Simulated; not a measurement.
# What PBE0 and CCSD(T) cost for GaAlSiAsH

GaAlSiAsH (SMILES [Ga][Si]1=[As][AlH]1) has 5 atoms, and is taken here as neutral and with spin multiplicity 1. A run at the CCSD(T)/def2-SVP level (105 basis functions) finished in 13 s, on 1 thread of an Intel Xeon 6975P-C (Granite Rapids). Every run below took under a minute.

Neighbour distances include: Si–As 2.26 Å, Al–As 2.38 Å, Ga–Si 2.57 Å, Al–Si 2.41 Å. Single points, computed with an electronic-structure code. Each one ran with 1 thread of an Intel Xeon 6975P-C (Granite Rapids).

| Method | Basis | Energy (hartree) | Correlation energy (hartree) | HOMO–LUMO gap (eV) | Dipole (D) | Wall time | Notes |
| --- | --- | --- | --- | --- | --- | --- | --- |
| PBE0 | def2-TZVPD (203 functions) | −4692.51671 | – | 2.44 | 1.83 | 11 s | also forces |
| MP2 | def2-TZVPP (194 functions) | −4689.52928 | −0.65047 | – | – | 8.7 s | 28 frozen orbitals |
| CCSD(T) | def2-SVP (105 functions) | −4688.78132 | −0.61695 | – | – | 13 s | 28 frozen orbitals |

No ratio to PBE0/def2-TZVPD is drawn for MP2/def2-TZVPP or CCSD(T)/def2-SVP, since the runs differ in settings.

The CCSD(T)/def2-SVP run was launched with `dft run input.yaml --threads 1 --pin off --max-ram 2610MiB --events-out events.jsonl --progress --plain --runs-dir runs`.

Each time is the wall time of a single run on a shared host, where other jobs can slow it. The program was a development build of December 2026, and later builds may differ in speed. Unless noted, its times include a search for a lower state from other starts. The results hold for the settings shown, and need not be converged.
